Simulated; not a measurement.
# CH6CdSi: results and run times by method

CH6CdSi has 9 atoms, and is taken here with a charge of +1 and with spin multiplicity 2. A run at the PBE0-D4/def2-TZVP level (144 basis functions) took 2.1 s, on 4 threads of an Arm Neoverse V2, building on an earlier run.

Neighbour distances: Cd–Si 2.50 Å, Cd–C 2.13 Å, Si–H 1.49 Å, C–H 1.09 Å. Single points, computed with an electronic-structure code. Settings: def2-TZVP (144 functions); unrestricted; no search from other starts; core potential; started from an earlier run. Hardware for each run: 4 threads of an Arm Neoverse V2.

| Method | Energy (hartree) | Wall time |
| --- | --- | --- |
| PBE-D4 | −498.45970 | 1.8 s |
| r²SCAN-D4 | −498.67021 | 4.1 s |
| PBE0-D4 | −498.48462 | 2.1 s |

No ratio to PBE-D4 is drawn for r²SCAN-D4 or PBE0-D4, because of a start from an earlier run.

The PBE0-D4 run was launched with `dft run in.yaml --threads 4 --pin off --events-out ev --progress --plain --max-ram 3916MiB`.

Each time is the wall time of a single run on a host shared with other jobs, which makes it rough. The times of the program are those of a development build of December 2026. Results belong to these settings; their convergence is not shown here.
